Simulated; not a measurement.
# Timings for Mg2TiO4: PBE, HSE06 and more

The system is a crystal of composition Mg2TiO4. A run at the HSE06 level (14 atoms, 4×4×4 k mesh) needed 1.7 min, on one NVIDIA H100 GPU and 2 threads of an AMD EPYC 7R13 (Zen 3). Every run below took under five minutes.

Cell: 14 atoms, space group Imma, edges of 5.967 Å, angles of 120.4°, 120° and 89.7°, 10.70 Å³ per atom. Single points with forces, stress and bands on a path, computed with an electronic-structure code. Settings: no spin polarisation. Each one ran with one NVIDIA H100 GPU and 2 threads of an AMD EPYC 7R13 (Zen 3).

| Method | Basis | k mesh | Gap (eV) | Pressure (GPa) | Largest force (eV/Å) | Wall time | Notes |
| --- | --- | --- | --- | --- | --- | --- | --- |
| PBE | PAW, 420 eV | 6×6×6 | 2.74 | 4.6 | 0.153 | 11 s | also fields on a grid |
| r²SCAN | PAW, 500 eV | 6×6×6 | 3.14 | 0.0 | 0.003 | 10 s |  |
| HSE06 | PAW, 420 eV | 4×4×4 | 4.37 | −1.2 | 0.236 | 1.7 min |  |
| PBE0 | PAW, 420 eV | 4×4×4 | 5.13 | −1.3 | 0.244 | 78 s |  |

No ratio to PBE is drawn for r²SCAN, HSE06 or PBE0, since the runs differ in settings.

Starting cell: 14 atoms, space group Imma, edges of 6.024 Å, angles of 120.4°, 120.1° and 89.6°, 11.00 Å³ per atom. Relaxations of cell and atoms, computed with an electronic-structure code. Settings: a 6×6×6 k mesh; no spin polarisation. Hardware for each run: one NVIDIA H100 GPU and 2 threads of an AMD EPYC 7R13 (Zen 3).

| Method | Basis | Relaxed volume (Å³/atom) | Gap (eV) | Wall time |
| --- | --- | --- | --- | --- |
| PBEsol | PAW, 420 eV | 10.70 | 2.74 | 29 s |
| r²SCAN | PAW, 500 eV | 10.70 | 3.14 | 39 s |

No cost ratio is given, since the runs differ in settings.

Each time is the wall time of a single run on a shared host, where other jobs can slow it. Other jobs may have used the GPU too. The program was a development build of December 2026, and later builds may differ in speed. Gaps are read on the k mesh, which can miss the band edges. The results hold for the settings shown, and need not be converged.
